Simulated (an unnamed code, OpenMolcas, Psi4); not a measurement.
How long does CCSD(T) take for CH3BF2?

CH3BF2 (SMILES CB(F)F) has 7 atoms, and is taken here as neutral and with spin multiplicity 1. A run at the CCSD(T)/def2-TZVPP level (166 basis functions) needed 23 s in the unnamed code, on 4 threads of an Arm Neoverse V1.

Neighbour distances: B–F 1.32 Å, B–C 1.55 Å, C–H 1.09 Å. Single points, run with the unnamed code. Each run used 4 threads of an Arm Neoverse V1.

Method      Basis                       Energy (hartree)  Correlation energy (hartree)  HOMO–LUMO gap (eV)  Dipole (D)  Wall time  Notes
BLYP-D4     def2-TZVPP (166 functions)  −264.65585        –                             7.92                –           0.80 s
revPBE-D4   def2-TZVPP (166 functions)  −264.61600        –                             7.97                –           0.85 s
B97M-V      def2-TZVPP (166 functions)  −264.64063        –                             8.89                –           3.3 s
r²SCAN-D4   def2-TZVPP (166 functions)  −264.57599        –                             8.76                1.64        2.0 s      also forces
HSE06-D4    def2-TZVPP (166 functions)  −264.41248        –                             9.84                –           1.6 s
PBE0-D4     def2-TZVPP (166 functions)  −264.42489        –                             10.64               –           1.1 s
r²SCANh-D4  def2-TZVPP (166 functions)  −264.56389        –                             9.74                –           2.3 s
B2PLYP      def2-TZVPP (166 functions)  −264.53350        –                             –                   –           2.1 s      4 frozen orbitals
MP2         def2-QZVPP (318 functions)  −264.28194        −0.83413                      –                   –           11 s       4 frozen orbitals
RPA@PBE     def2-TZVPP (166 functions)  −264.58939        −1.19698                      –                   –           1.9 s      4 frozen orbitals
CCSD(T)     def2-TZVPP (166 functions)  −264.24683        −0.81099                      –                   –           23 s       4 frozen orbitals

At the same numerical settings on the same kind of machine, B2PLYP/def2-TZVPP took about 0.63 times as long as B97M-V/def2-TZVPP, RPA@PBE/def2-TZVPP about 0.58 times and CCSD(T)/def2-TZVPP about 6.8 times. A ratio under one can come from fewer iterations or a quieter host. No ratio to B97M-V/def2-TZVPP is drawn for MP2/def2-QZVPP, since the runs differ in settings.

Another geometry was used too. Neighbour distances: B–F 1.32 Å, B–C 1.57 Å, C–H 1.09 Å. Single points, computed with OpenMolcas 26.06. Each one ran with 1 thread of an Arm Neoverse V1.

Method   Basis                    Energy (hartree)  Correlation energy (hartree)  HOMO–LUMO gap (eV)  Dipole (D)  Notes
BP86     6-311G** (90 functions)  −264.64362        –                             8.04                1.55        also forces
HF       def2-SVP (71 functions)  −263.11210        –                             18.78               1.91        also forces
PBE0     def2-SVP (71 functions)  −264.10597        –                             10.76               1.69        also forces
CCSD(T)  ANO-L-MB (23 functions)  −263.15349        −0.13358                      –                   –           4 frozen orbitals; RICD fitting

Neighbour distances at the start: B–F 1.32 Å, B–C 1.60 Å, C–H 1.11 Å. Geometry optimisations, computed with the unnamed code.

Method     Basis                    Energy (hartree)  Dipole (D)  Wall time  Hardware
r²SCAN-D4  cc-pVDZ (71 functions)   −264.46574        1.67        15 s       2 threads, Intel Xeon Platinum 8259CL (Cascade Lake)
B3LYP      def2-SVP (71 functions)  −264.38620        1.60        20 s       1 thread, AMD EPYC 7R43 (Zen 3)

No cost ratio is given, since the runs differ in hardware and settings.

Another geometry was used too. Neighbour distances: B–F 1.32 Å, B–C 1.56 Å, C–H 1.09 Å. Single points, computed with Psi4 1.11. Settings: density fitting. Each run used 2 threads of an Intel Xeon 6975P-C (Granite Rapids).

Method     Basis                       Energy (hartree)  Correlation energy (hartree)  HOMO–LUMO gap (eV)  Dipole (D)  Notes
PBE-D4     def2-TZVPP (166 functions)  −264.41090        –                             7.91                1.58
r²SCAN-D4  def2-TZVPP (166 functions)  −264.57606        –                             8.76                1.64
B3LYP-D4   def2-TZVPP (166 functions)  −264.71329        –                             10.10               1.66
MP2        def2-QZVPP (318 functions)  −264.28162        −0.83387                      –                   –           4 frozen orbitals; density fitting for correlation
CCSD(T)    def2-TZVPP (166 functions)  −264.24731        −0.81151                      –                   –           4 frozen orbitals; density fitting for correlation

No ratio to PBE-D4/def2-TZVPP is drawn for the higher levels, since the runs differ in settings.

The CCSD(T)/def2-TZVPP (unnamed code) run was launched with:
    dft run in.yaml --threads 4 --pin off --events-out ev --progress --plain --max-ram 10444MiB

Each time is the wall time of a single run on a shared host, where other jobs can slow it. The times of the unnamed code are those of a development build of December 2026. Unless noted, its times include a search for a lower state from other starts. Results belong to these settings; their convergence is not shown here.
